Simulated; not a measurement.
# The cost of calculations on Zr7HO16

The system is a supercell of composition Zr7HO16 with a charge of −2 per cell. A run at the HSE06 level (24 atoms, 1×1×1 shifted k mesh) finished in 48 s, on one NVIDIA H100 GPU and 2 threads of an AMD EPYC 7R13 (Zen 3), building on an earlier run. Every run below took under a minute.

Cell: 24 atoms, edges of 7.511, 6.818 and 7.376 Å, angles of 63.8°, 65.7° and 61.7°, 12.02 Å³ per atom. Single points with forces, computed with an electronic-structure code. Settings: a 1×1×1 shifted k mesh; spin-polarised; total moment held. Each run used one NVIDIA H100 GPU and 2 threads of an AMD EPYC 7R13 (Zen 3).
- PBE (plane waves to 550 eV with PAW (an earlier set)): 18 s; gap 0.38 eV, largest force 0.019 eV/Å, net moment 1.00 μB
- r²SCAN (plane waves to 500 eV with PAW (an earlier set)): 15 s; gap 0.87 eV, largest force 0.499 eV/Å, net moment 1.00 μB
- HSE06 (plane waves to 420 eV with PAW (an earlier set); started from an earlier run; also populations, field gradients and analysis of states): 48 s; gap 2.16 eV, largest force 0.720 eV/Å, net moment 1.00 μB

No ratio to PBE is drawn for r²SCAN or HSE06, since the runs differ in settings.

Times are wall-clock times, each measured once on a host shared with other jobs, which makes it rough. Other jobs may have used the GPU too. The program was a development build of December 2026, and later builds may differ in speed. With spin, its times can include a search for a lower state. Gaps lie between the cell's highest filled and lowest empty level on the k mesh. The 1×1×1 mesh is coarse, and a denser one would cost more. The results hold for the settings shown, and need not be converged.
